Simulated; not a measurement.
# C9H16FN2Sc: results and run times by method

C9H16FN2Sc has 29 atoms, and is taken here as neutral and with spin multiplicity 1. A run at the CCSD(T)/def2-TZVPP level (660 basis functions) needed 3.3 min, on one NVIDIA H100 GPU and 11 threads of an AMD EPYC 7R13 (Zen 3). Every run below took under five minutes.

Neighbour distances include: Sc–N 2.00 to 2.01 Å, Sc–C 2.47 to 3.01 Å, C–F 1.34 Å, C–N 1.44 Å. Single points, computed with an electronic-structure code. Each run used one NVIDIA H100 GPU and 11 threads of an AMD EPYC 7R13 (Zen 3).

| Method | Basis | Energy (hartree) | Correlation energy (hartree) | HOMO–LUMO gap (eV) | Dipole (D) | Wall time | Notes |
| --- | --- | --- | --- | --- | --- | --- | --- |
| LDA | def2-TZVPP (660 functions) | −1316.19781 | – | 2.33 | – | 2.7 s |  |
| revPBE-D4 | def2-TZVPP (660 functions) | −1322.73597 | – | 2.56 | – | 2.7 s |  |
| B97M-V | def2-TZVPP (660 functions) | −1322.70019 | – | 2.78 | – | 4.0 s |  |
| r²SCAN-D4 | def2-TZVPP (660 functions) | −1322.59209 | – | 2.85 | 1.64 | 3.5 s | also forces |
| HSE06-D4 | def2-TZVPP (660 functions) | −1322.07041 | – | 3.77 | – | 3.4 s |  |
| PBE0-D4 | def2-TZVPP (660 functions) | −1322.11106 | – | 4.54 | – | 2.6 s |  |
| r²SCANh-D4 | def2-TZVPP (660 functions) | −1322.55858 | – | 3.63 | – | 3.3 s |  |
| B2PLYP | def2-TZVPP (660 functions) | −1322.29868 | – | – | – | 5.0 s | 17 frozen orbitals |
| MP2 | def2-QZVPP (1257 functions) | −1321.21836 | −2.69317 | – | – | 13 s | 17 frozen orbitals |
| RPA@PBE | def2-TZVPP (660 functions) | −1322.30941 | −3.98740 | – | – | 8.5 s | 17 frozen orbitals |
| CCSD(T) | def2-TZVPP (660 functions) | −1321.17689 | −2.68973 | – | – | 3.3 min | 17 frozen orbitals |

No ratio to LDA/def2-TZVPP is drawn for the higher levels, because of different settings or a GPU on a shared host.

The CCSD(T)/def2-TZVPP run was launched with `dft run in.yaml --threads 11 --pin off --events-out ev --progress --plain --max-ram 174080MiB --backend cuda --devices 0, --max-vram 75GiB`.

Times are wall-clock times, each measured once on a host shared with other jobs, which makes it rough. The times of the program are those of a development build of December 2026. Unless noted, its times include a search for a lower state from other starts. The results hold for the settings shown, and need not be converged.
